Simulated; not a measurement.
# BH2Cl3F2: results and run times by method

BH2Cl3F2 has 8 atoms, and is taken here as neutral and with spin multiplicity 1. A run at the CCSD(T)/def2-TZVPP level (247 basis functions) needed 1.8 min, on 8 threads of an Arm Neoverse V2. Every run below took under five minutes.

Neighbour distances: B–Cl 1.73 Å, B–F 1.33 Å, Cl–H 1.29 Å, F–H 0.93 Å. No bond of normal length joins BCl2F, HCl and HF, which come within 1.91 Å. The geometry need not be a minimum. Single points, computed with an electronic-structure code. Each one ran with 8 threads of an Arm Neoverse V2.

| Method | Basis | Energy (hartree) | Correlation energy (hartree) | HOMO–LUMO gap (eV) | Wall time | Notes |
| --- | --- | --- | --- | --- | --- | --- |
| BLYP-D4 | def2-TZVPP (247 functions) | −1606.61296 | – | – | 1.1 s |  |
| PBE-D4 | def2-TZVPP (247 functions) | −1605.84866 | – | – | 1.0 s |  |
| B97M-V | def2-TZVPP (247 functions) | −1606.21925 | – | – | 4.4 s |  |
| r²SCAN-D4 | def2-TZVPP (247 functions) | −1606.44991 | – | – | 2.2 s |  |
| HF | STO-3G (44 functions) | −1585.42887 | – | – | 0.10 s |  |
| B3LYP-D4 | def2-TZVPP (247 functions) | −1606.69787 | – | – | 1.6 s |  |
| PBE0-D4 | def2-TZVPP (247 functions) | −1605.96276 | – | 8.06 | 1.8 s |  |
| ωB97M-V | def2-TZVPP (247 functions) | −1606.50929 | – | – | 4.3 s |  |
| B2PLYP | def2-TZVPP (247 functions) | −1606.11988 | – | – | 2.7 s | 18 frozen orbitals |
| MP2 | def2-QZVPP (441 functions) | −1604.88100 | −1.31633 | – | 9.5 s | 18 frozen orbitals |
| RPA@PBE | def2-TZVPP (247 functions) | −1605.33444 | −1.88771 | – | 2.6 s | 18 frozen orbitals |
| CCSD(T) | def2-TZVPP (247 functions) | −1604.81408 | −1.29733 | – | 1.8 min | 18 frozen orbitals |

At the same numerical settings on the same kind of machine, B2PLYP/def2-TZVPP took about 2.7 times as long as PBE-D4/def2-TZVPP, RPA@PBE/def2-TZVPP about 2.6 times and CCSD(T)/def2-TZVPP about 110 times. No ratio to PBE-D4/def2-TZVPP is drawn for MP2/def2-QZVPP, since the runs differ in settings.

The CCSD(T)/def2-TZVPP run was launched with `dft run in.yaml --threads 8 --pin off --events-out ev --progress --plain --max-ram 19148MiB`.

Each time is the wall time of a single run on a shared host, where other jobs can slow it. The times of the program are those of a development build of December 2026. Unless noted, its times include a search for a lower state from other starts. The results hold for the settings shown, and need not be converged.
